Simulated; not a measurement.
# The cost of calculations on BN2H5

BN2H5 (SMILES [BH3-][NH+]=N) has 8 atoms, and is taken here as neutral and with spin multiplicity 1. A run at the r²SCAN-D4/def2-SVP level (67 basis functions) finished in 1.4 s, on 1 thread of an Arm Neoverse V2. Every run below took under ten seconds.

Neighbour distances: N–N 1.24 Å, B–N 1.48 Å, N–H 1.03 Å, B–H 1.19 to 1.20 Å. Single points, run with an electronic-structure code. Hardware for each run: 1 thread of an Arm Neoverse V2.

| Method | Basis | Energy (hartree) | Wall time | Notes |
| --- | --- | --- | --- | --- |
| r²SCAN-D4 | def2-SVP (67 functions) | −137.11287 | 1.4 s | no search from other starts |
| HF | STO-3G (20 functions) | −134.66868 | 0.08 s |  |

No cost ratio is given, since the runs differ in settings.

The r²SCAN-D4/def2-SVP run was launched with `dft run input.yaml --threads 1 --pin off --max-ram 2610MiB --events-out events.jsonl --progress --plain --runs-dir runs`.

Times are wall-clock times, each measured once on a host shared with other jobs, which makes it rough. The times of the program are those of a development build of December 2026. Unless noted, its times include a search for a lower state from other starts. Results belong to these settings; their convergence is not shown here.
